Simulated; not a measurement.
# SiAsH2 at 12 levels of theory: results, times and hardware

SiAsH2 has 4 atoms, and is taken here as neutral and with spin multiplicity 6, which need not be its ground state. A run at the CCSDTQ/cc-pVDZ level (55 basis functions) needed 54 s, on one NVIDIA H100 GPU and 2 threads of an AMD EPYC 7R13 (Zen 3). Every run below took under a minute.

Neighbour distances: Si–As 2.40 Å, Si–H 1.48 Å. Single points, run with an electronic-structure code.

| Method | Basis | Energy (hartree) | Correlation energy (hartree) | Wall time | Hardware | Notes |
| --- | --- | --- | --- | --- | --- | --- |
| PBE | cc-pVDZ (55 functions) | −2525.76753 | – | 2.5 s | 1 thread, AMD EPYC 7R13 (Zen 3) | unrestricted |
| B97M-V | cc-pVDZ (55 functions) | −2525.76069 | – | 5.5 s | 1 thread, AMD EPYC 7R13 (Zen 3) | unrestricted |
| r²SCAN | cc-pVDZ (55 functions) | −2526.22022 | – | 3.1 s | 1 thread, AMD EPYC 7R13 (Zen 3) | unrestricted |
| HF | cc-pVDZ (55 functions) | −2524.04903 | – | 1.0 s | 1 thread, AMD EPYC 7R13 (Zen 3) | unrestricted |
| B3LYP | cc-pVDZ (55 functions) | −2526.31191 | – | 1.9 s | 1 thread, AMD EPYC 7R13 (Zen 3) | unrestricted |
| PBE0 | cc-pVDZ (55 functions) | −2525.86494 | – | 1.9 s | 1 thread, AMD EPYC 7R13 (Zen 3) | unrestricted |
| ωB97M-V | cc-pVDZ (55 functions) | −2526.09597 | – | 7.0 s | 1 thread, AMD EPYC 7R13 (Zen 3) | unrestricted |
| B2PLYP | cc-pVDZ (55 functions) | −2525.70185 | – | 1.9 s | 1 thread, AMD EPYC 7R13 (Zen 3) | 19 frozen orbitals; unrestricted |
| RPA@PBE | cc-pVDZ (55 functions) | −2524.31928 | −0.29650 | 3.2 s | 1 thread, AMD EPYC 7R13 (Zen 3) | 19 frozen orbitals; unrestricted |
| CCSD(T) | cc-pVDZ (55 functions) | −2524.22723 | −0.17820 | 3.2 s | 1 thread, AMD EPYC 7R13 (Zen 3) | 19 frozen orbitals; unrestricted |
| CCSD(T) | cc-pVTZ (105 functions) | −2524.35634 | −0.21980 | 17 s | 1 × NVIDIA H100 + 2 threads, AMD EPYC 7R13 (Zen 3) | 19 frozen orbitals; unrestricted; also forces |
| CCSDT(Q) | cc-pVDZ (55 functions) | −2524.22846 | −0.17943 | 16 s | 1 thread, AMD EPYC 7R13 (Zen 3) | 19 frozen orbitals; unrestricted |
| CCSDTQ | cc-pVDZ (55 functions) | −2524.22781 | −0.18195 | 54 s | 1 × NVIDIA H100 + 2 threads, AMD EPYC 7R13 (Zen 3) | 19 frozen orbitals; restricted open-shell |

No ratio to PBE/cc-pVDZ is drawn for the higher levels, because of different hardware or settings or searches for a lower state. CCSDT(Q)/cc-pVDZ lies 1.23 millihartree below CCSD(T)/cc-pVDZ.

The CCSDTQ/cc-pVDZ run was launched with `dft run in.yaml --threads 2 --pin off --events-out ev --progress --plain --max-ram 24576MiB --backend cuda --devices 0, --max-vram 18GiB`.

Times are wall-clock times, each measured once on a shared host, where other jobs can slow it. Other jobs may have used the GPU too. The program was a development build of December 2026, and later builds may differ in speed. Unless noted, its times include a search for a lower state from other starts. The results hold for the settings shown, and need not be converged.
